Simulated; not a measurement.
How long does r²SCAN take for MoGa2O4?

The system is a crystal of composition MoGa2O4. A run at the r²SCAN level (14 atoms, 6×6×4 k mesh) finished in 2.3 min, on 1 thread of an Intel Xeon Platinum 8259CL (Cascade Lake). Every run below took under five minutes.

Cell: 14 atoms, space group Cmcm, edges of 5.794, 5.794 and 7.845 Å, angles of 90°, 90° and 109.8°, 17.70 Å³ per atom. Single points with forces and stress, run with an electronic-structure code. Settings: no spin polarisation. Hardware for each run: 1 thread of an Intel Xeon Platinum 8259CL (Cascade Lake).

Method  Basis        k mesh  Gap (eV)  Pressure (GPa)  Largest force (eV/Å)  Wall time
PBE     PAW, 420 eV  4×4×2   1.51      0.0             0.005                 28 s
r²SCAN  PAW, 500 eV  6×6×4   1.66      −3.0            0.441                 2.3 min

No ratio is drawn from the two times, since the runs differ in settings.

The r²SCAN run was launched with:
    dft run input.yaml --threads 1 --pin off --max-ram 2560MiB --backend cpu --events-out ev --progress --plain --runs-dir out

Times are wall-clock times, each measured once on a host shared with other jobs, which makes it rough. The times of the program are those of a development build of December 2026. Gaps are read on the k mesh, which can miss the band edges. The results hold for the settings shown, and need not be converged.
